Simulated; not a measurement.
# AuPH3Cl3 at 7 levels of theory: results, times and hardware

AuPH3Cl3 has 8 atoms, and is taken here as neutral and with spin multiplicity 1. A run at the CCSD(T)/def2-TZVP level (206 basis functions) finished in 2.5 min, on 4 threads of an Intel Xeon Platinum 8259CL (Cascade Lake), building on an earlier run.

Neighbour distances: Au–Cl 2.31 to 2.34 Å, Au–P 2.31 Å, P–H 1.41 Å. Single points, computed with an electronic-structure code. Settings: def2-TZVP (206 functions); no search from other starts; core potential; started from an earlier run. Hardware for each run: 4 threads of an Intel Xeon Platinum 8259CL (Cascade Lake).

| Method | Energy (hartree) | Correlation energy (hartree) | HOMO–LUMO gap (eV) | Dipole (D) | Wall time | Notes |
| --- | --- | --- | --- | --- | --- | --- |
| PBE-D4 | −1858.95186 | – | 1.91 | – | 3.3 s |  |
| r²SCAN-D4 | −1859.57294 | – | 2.15 | 7.77 | 8.5 s | also forces |
| B3LYP-D4 | −1859.74611 | – | 3.46 | – | 5.5 s |  |
| BHLYP-D4 | −1859.47328 | – | 5.91 | – | 6.0 s |  |
| PBE0-D4 | −1859.03539 | – | 3.89 | – | 7.0 s |  |
| RPA@PBE | −1857.59438 | −1.82434 | – | – | 8.0 s | 20 frozen orbitals |
| CCSD(T) | −1857.13101 | −1.27681 | – | – | 2.5 min | 20 frozen orbitals |

No ratio to PBE-D4 is drawn for the higher levels, because of different settings or a start from an earlier run.

The CCSD(T) run was launched with `dft run in.yaml --threads 4 --pin off --events-out ev --progress --plain --max-ram 8704MiB`.

Each time is the wall time of a single run on a host shared with other jobs, which makes it rough. The times of the program are those of a development build of December 2026. Results belong to these settings; their convergence is not shown here.
